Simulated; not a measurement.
The cost of calculations on C16H21B

C16H21B has 38 atoms, and is taken here with a charge of +1 and with spin multiplicity 2. A run at the PBE0/def2-SVP level (343 basis functions) took 29 s, on 8 threads of an Intel Xeon 6975P-C (Granite Rapids). Every run below took under a minute.

Neighbour distances: C–C 1.35 to 1.58 Å, B–C 1.55 to 1.58 Å, C–H 1.10 to 1.11 Å. Single point, run with an electronic-structure code. Settings: def2-SVP (343 functions); unrestricted. PBE0 took 29 s on 8 threads of an Intel Xeon 6975P-C (Granite Rapids). Result: energy −645.52275 hartree.

Another geometry was used too. Neighbour distances: C–C 1.31 to 1.56 Å, B–C 1.55 to 1.59 Å, C–H 1.08 to 1.09 Å. Single point, run with an electronic-structure code. Settings: STO-3G (106 functions); unrestricted. HF took 17 s on 8 threads of an Arm Neoverse V1. Result: energy −634.72910 hartree.

⟨S²⟩ of the unrestricted determinant reaches 1.36, against 0.75 for a pure spin state.

The PBE0/def2-SVP run was launched with:
    dft run input.yaml --threads 8 --pin off --max-ram 20880MiB --events-out events.jsonl --progress --plain --runs-dir runs

Times are wall-clock times, each measured once on a shared host, where other jobs can slow it. The times of the program are those of a development build of December 2026. Unless noted, its times include a search for a lower state from other starts. The results hold for the settings shown, and need not be converged.
